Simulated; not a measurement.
# Re2F8 at 5 levels of theory: results, times and hardware

Re2F8 (SMILES [F][Re]([F])([F])([F])#[Re]([F])([F])([F])[F]) has 10 atoms, and is taken here as neutral and with spin multiplicity 1. A geometry optimisation at the B3LYP-D4/def2-TZVP level (328 basis functions) finished in 44 s, on 4 threads of an Intel Xeon Platinum 8488C (Sapphire Rapids). Every run below took under five minutes.

Neighbour distances at the start: Re–Re 2.26 Å, Re–F 1.87 Å. Geometry optimisations, run with an electronic-structure code. Settings: core potential.

| Method | Basis | Energy (hartree) | Wall time | Hardware |
| --- | --- | --- | --- | --- |
| PBE-D4 | def2-SVP (176 functions) | −954.41031 | 33 s | 4 threads, Arm Neoverse N1 |
| r²SCAN-D4 | def2-TZVP (328 functions) | −955.81963 | 39 s | 4 threads, Intel Xeon Platinum 8488C (Sapphire Rapids) |
| HF | def2-SVP (176 functions) | −949.94724 | 3.6 min | 4 threads, Arm Neoverse N1 |
| B3LYP-D4 | def2-TZVP (328 functions) | −956.07098 | 44 s | 4 threads, Intel Xeon Platinum 8488C (Sapphire Rapids) |
| PBE0-D4 | def2-TZVP (328 functions) | −955.22332 | 2.0 min | 4 threads, Arm Neoverse V1 |

No ratio to PBE-D4/def2-SVP is drawn for r²SCAN-D4/def2-TZVP, B3LYP-D4/def2-TZVP or PBE0-D4/def2-TZVP, since the runs differ in hardware and settings.

The B3LYP-D4/def2-TZVP run was launched with `dft run input.yaml --threads 4 --pin off --max-ram 10240MiB --backend cpu --events-out ev --progress --plain --runs-dir out`.

Each time is the wall time of a single run on a shared host, where other jobs can slow it. The times of the program are those of a development build of December 2026. Unless noted, its times include a search for a lower state from other starts. The results hold for the settings shown, and need not be converged.
